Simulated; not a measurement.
# Timings for BeHSe: PBE, CCSD(T) and more

BeHSe has 3 atoms, and is taken here with a charge of +1 and with spin multiplicity 1. A run at the CCSD(T)/def2-QZVPP level (155 basis functions) took 20 s, on 1 thread of an Arm Neoverse V1.

Neighbour distances: Be–Se 2.04 Å, Be–H 1.33 Å. Single points, run with an electronic-structure code. Settings: def2-QZVPP (155 functions). Each run used 1 thread of an Arm Neoverse V1.

| Method | Energy (hartree) | Correlation energy (hartree) | Wall time | Notes |
| --- | --- | --- | --- | --- |
| BLYP | −2416.61048 | – | 48 s | unrestricted |
| PBE | −2416.17202 | – | 56 s | unrestricted |
| B97M-V | −2416.15176 | – | 2.0 min | unrestricted |
| r²SCAN | −2416.54299 | – | 2.1 min | unrestricted |
| HF | −2414.79854 | – | 11 s | unrestricted |
| B3LYP | −2416.61616 | – | 56 s | unrestricted |
| PBE0 | −2416.25470 | – | 37 s | unrestricted |
| ωB97M-V | −2416.42466 | – | 75 s | unrestricted |
| B2PLYP | −2416.13981 | – | 24 s | 15 frozen orbitals; unrestricted |
| CCSD(T) | −2414.94382 | −0.20519 | 20 s | 15 frozen orbitals |

No ratio to PBE is drawn for the higher levels, because of different settings or searches for a lower state. ⟨S²⟩ of the unrestricted determinant reaches 1.02, against 0.00 for a pure spin state.

The CCSD(T) run was launched with `dft run in.yaml --threads 1 --pin off --events-out ev --progress --plain --max-ram 2393MiB`.

Times are wall-clock times, each measured once on a host shared with other jobs, which makes it rough. The program was a development build of December 2026, and later builds may differ in speed. Unless noted, its times include a search for a lower state from other starts. Results belong to these settings; their convergence is not shown here.
